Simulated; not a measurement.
What PBE and CCSD(T) cost for SnSe4

SnSe4 has 5 atoms, and is taken here as neutral and with spin multiplicity 1. A run at the CCSD(T)/def2-SVP level (154 basis functions) needed 66 s, on 4 threads of an Arm Neoverse V2, building on an earlier run. Every run below took under five minutes.

Neighbour distances: Sn–Se 2.70 to 2.87 Å, Se–Se 2.36 to 2.42 Å. Single points, computed with an electronic-structure code. Settings: no search from other starts. Each run used 4 threads of an Arm Neoverse V2.

Method     Basis                        Energy (hartree)  Correlation energy (hartree)  HOMO–LUMO gap (eV)  Dipole (D)  Wall time  Notes
PBE        def2-mTZVPP (180 functions)  −9819.22027       –                             –                   2.20        3.1 s      core potential; also forces
r²SCAN-D4  def2-TZVP (242 functions)    −9820.70338       –                             1.89                –           11 s       core potential; started from an earlier run
HF         STO-3G (99 functions)        −15457.66450      –                             9.49                –           1.4 s
LC-ωPBE    def2-TZVP (242 functions)    −9819.32852       –                             7.59                –           7.0 s      core potential; started from an earlier run
PBE0-D4    def2-TZVP (242 functions)    −9819.54579       –                             3.26                –           14 s       core potential; started from an earlier run
ωB97X-V    def2-TZVP (242 functions)    −9819.73261       –                             7.20                –           23 s       core potential; started from an earlier run
PBE-QIDH   def2-TZVP (242 functions)    −9818.05662       –                             –                   –           17 s       40 frozen orbitals; core potential; started from an earlier run
MP2        def2-TZVP (242 functions)    −9814.21966       −1.37868                      –                   –           12 s       40 frozen orbitals; core potential; started from an earlier run
CCSD(T)    def2-SVP (154 functions)     −9812.69737       −1.06221                      –                   –           66 s       40 frozen orbitals; core potential; started from an earlier run

No ratio to PBE/def2-mTZVPP is drawn for the higher levels, since the runs differ in settings.

The CCSD(T)/def2-SVP run was launched with:
    dft run in.yaml --threads 4 --pin off --events-out ev --progress --plain --max-ram 4787MiB

Each time is the wall time of a single run on a shared host, where other jobs can slow it. The times of the program are those of a development build of December 2026. The results hold for the settings shown, and need not be converged.
